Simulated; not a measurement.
# The cost of calculations on ZrB12

ZrB12 has 13 atoms, and is taken here as neutral and with spin multiplicity 1. A run at the RPA@PBE/def2-SVP level (199 basis functions) finished in 12 s, on 4 threads of an Arm Neoverse V1, building on an earlier run. Every run below took under five minutes.

Neighbour distances: Zr–B 2.29 to 3.17 Å, B–B 1.59 to 1.82 Å. Single points, run with an electronic-structure code. Settings: core potential. Each one ran with 4 threads of an Arm Neoverse V1.

| Method | Basis | Energy (hartree) | Correlation energy (hartree) | HOMO–LUMO gap (eV) | Dipole (D) | Wall time | Notes |
| --- | --- | --- | --- | --- | --- | --- | --- |
| PBE-D4 | def2-SVP (199 functions) | −344.43749 | – | 0.76 | – | 4.9 s | no search from other starts; started from an earlier run |
| r²SCAN-D4 | def2-TZVP (412 functions) | −344.99864 | – | 0.90 | 3.38 | 28 s | no search from other starts; started from an earlier run; also forces |
| PBE0-D4 | def2-SVP (199 functions) | −344.44385 | – | 2.04 | – | 6.5 s | no search from other starts; started from an earlier run |
| PBE-QIDH | def2-mTZVP (261 functions) | −344.48706 | – | – | – | 71 s | 12 frozen orbitals; also forces |
| MP2 | def2-SVP (199 functions) | −343.50876 | −1.40362 | – | – | 5.5 s | 12 frozen orbitals; no search from other starts; started from an earlier run |
| RPA@PBE | def2-SVP (199 functions) | −344.04862 | −2.03041 | – | – | 12 s | 12 frozen orbitals; no search from other starts; started from an earlier run |

No ratio to PBE-D4/def2-SVP is drawn for the higher levels, because of different settings or a start from an earlier run.

The RPA@PBE/def2-SVP run was launched with `dft run in.yaml --threads 4 --pin off --events-out ev --progress --plain --max-ram 6963MiB`.

Times are wall-clock times, each measured once on a host shared with other jobs, which makes it rough. The times of the program are those of a development build of December 2026. Unless noted, its times include a search for a lower state from other starts. The results hold for the settings shown, and need not be converged.
